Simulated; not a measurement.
# Timings for MgCd3: PBE and r²SCAN

The system is a crystal of composition MgCd3. A relaxation of cell and atoms at the r²SCAN level (4 atoms, 12×12×12 k mesh) needed 91 s, on 1 thread of a virtual AMD Turin (Zen 5).

Starting cell: 4 atoms, space group Fm-3m, edges of 5.046 Å, angles of 60°, 22.71 Å³ per atom. Relaxations of cell and atoms, run with an electronic-structure code. Settings: a 12×12×12 k mesh; no spin polarisation.

| Method | Basis | Relaxed volume (Å³/atom) | Gap (eV) | Wall time | Hardware |
| --- | --- | --- | --- | --- | --- |
| PBE | PAW, 420 eV | 22.33 | none | 41 s | 1 thread, Arm Neoverse V2 |
| r²SCAN | PAW, 500 eV | 21.28 | none | 91 s | 1 thread, virtual AMD Turin (Zen 5) |

No ratio is drawn from the two times, since the runs differ in hardware and settings.

The r²SCAN run was launched with `dft run input.yaml --threads 1 --pin off --max-ram 3072MiB --backend cpu --events-out ev --progress --plain --runs-dir out`.

Each time is the wall time of a single run on a shared host, where other jobs can slow it. The times of the program are those of a development build of December 2026. Results belong to these settings; their convergence is not shown here.
